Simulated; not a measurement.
# C12H8F2I: results and run times by method

C12H8F2I has 23 atoms, and is taken here as neutral and with spin multiplicity 2. A run at the PBE0-D4/def2-SVP level (262 basis functions) finished in 38 s, on 4 threads of an Arm Neoverse V2. Every run below took under ten minutes.

Neighbour distances: C–I 2.13 Å, C–F 1.32 Å, C–C 1.39 to 1.40 Å, C–H 1.09 Å. Single points, computed with an electronic-structure code. Settings: def2-SVP (262 functions); unrestricted; no search from other starts; core potential. Each one ran with 4 threads of an Arm Neoverse V2.

| Method | Energy (hartree) | Wall time | Notes |
| --- | --- | --- | --- |
| PBE-D4 | −958.09936 | 13 s | started from an earlier run |
| PBE0-D4 | −958.15140 | 38 s |  |

No cost ratio is given, since the runs differ in settings.

The starting geometry is the same as above. Geometry optimisation, run with an electronic-structure code. Settings: def2-SVP (262 functions); unrestricted; no search from other starts; core potential. r²SCAN-D4 took 6.7 min on 4 threads of an Arm Neoverse V2. Result: energy −958.66460 hartree, dipole 0.62 D.

The PBE0-D4 run was launched with `dft run in.yaml --threads 4 --pin off --events-out ev --progress --plain --max-ram 6963MiB`.

Each time is the wall time of a single run on a host shared with other jobs, which makes it rough. The program was a development build of December 2026, and later builds may differ in speed. The results hold for the settings shown, and need not be converged.
